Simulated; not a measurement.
# How long does CCSD(T) take for GeH6O?

GeH6O has 8 atoms, and is taken here as neutral and with spin multiplicity 1. A run at the CCSD(T)/def2-TZVPP level (163 basis functions) finished in 34 s, on 2 threads of an Arm Neoverse V2. Every run below took under a minute.

Neighbour distances: Ge–O 1.78 Å, Ge–H 1.53 to 1.54 Å, O–H 0.96 Å, H–H 0.75 Å. No bond of normal length joins GeH4O and H2, which come within 2.55 Å. Single points, run with an electronic-structure code. Each run used 2 threads of an Arm Neoverse V2.

| Method | Basis | Energy (hartree) | Correlation energy (hartree) | HOMO–LUMO gap (eV) | Wall time | Notes |
| --- | --- | --- | --- | --- | --- | --- |
| BLYP-D4 | def2-TZVPP (163 functions) | −2155.88769 | – | – | 1.5 s |  |
| PBE-D4 | def2-TZVPP (163 functions) | −2155.44070 | – | – | 1.3 s |  |
| B97M-V | def2-TZVPP (163 functions) | −2155.43981 | – | – | 6.5 s |  |
| r²SCAN-D4 | def2-TZVPP (163 functions) | −2155.79961 | – | – | 3.0 s |  |
| B3LYP-D4 | def2-TZVPP (163 functions) | −2155.91339 | – | – | 1.9 s |  |
| PBE0-D4 | def2-TZVPP (163 functions) | −2155.50025 | – | 8.54 | 1.8 s |  |
| ωB97M-V | def2-TZVPP (163 functions) | −2155.68545 | – | – | 6.0 s |  |
| PBE-QIDH | def2-TZVPP (163 functions) | −2155.16546 | – | – | 3.2 s | 10 frozen orbitals |
| MP2 | def2-QZVPP (326 functions) | −2154.61627 | −0.83032 | – | 11 s | 10 frozen orbitals |
| RPA@PBE | def2-TZVPP (163 functions) | −2154.59043 | −0.89510 | – | 3.2 s | 10 frozen orbitals |
| CCSD(T) | def2-TZVPP (163 functions) | −2154.32401 | −0.58501 | – | 34 s | 10 frozen orbitals |

At the same numerical settings on the same kind of machine, PBE-QIDH/def2-TZVPP took about 2.4 times as long as PBE-D4/def2-TZVPP, RPA@PBE/def2-TZVPP about 2.4 times and CCSD(T)/def2-TZVPP about 26 times. No ratio to PBE-D4/def2-TZVPP is drawn for MP2/def2-QZVPP, since the runs differ in settings.

The CCSD(T)/def2-TZVPP run was launched with `dft run in.yaml --threads 2 --pin off --events-out ev --progress --plain --max-ram 4352MiB`.

Each time is the wall time of a single run on a shared host, where other jobs can slow it. The times of the program are those of a development build of December 2026. Unless noted, its times include a search for a lower state from other starts. Results belong to these settings; their convergence is not shown here.
